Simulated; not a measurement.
# The cost of calculations on C5H9Br

C5H9Br (SMILES CC=C(C)CBr) has 15 atoms, and is taken here as neutral and with spin multiplicity 1. A run at the r²SCAN-D4/def2-SVP level (147 basis functions) finished in 2.3 s, on 4 threads of an Arm Neoverse V1. Every run below took under ten seconds.

Neighbour distances: C–Br 1.98 Å, C–C 1.33 to 1.50 Å, C–H 1.08 to 1.09 Å. Single points, run with an electronic-structure code. Each one ran with 4 threads of an Arm Neoverse V1.

| Method | Basis | Energy (hartree) | Wall time | Notes |
| --- | --- | --- | --- | --- |
| r²SCAN-D4 | def2-SVP (147 functions) | −2769.50603 | 2.3 s | no search from other starts |
| HF | STO-3G (52 functions) | −2736.91301 | 0.22 s |  |

No ratio is drawn from the two times, since the runs differ in settings.

The r²SCAN-D4/def2-SVP run was launched with `dft run input.yaml --threads 4 --pin off --max-ram 7830MiB --events-out events.jsonl --progress --plain --runs-dir runs`.

Each time is the wall time of a single run on a shared host, where other jobs can slow it. The times of the program are those of a development build of December 2026. Unless noted, its times include a search for a lower state from other starts. Results belong to these settings; their convergence is not shown here.
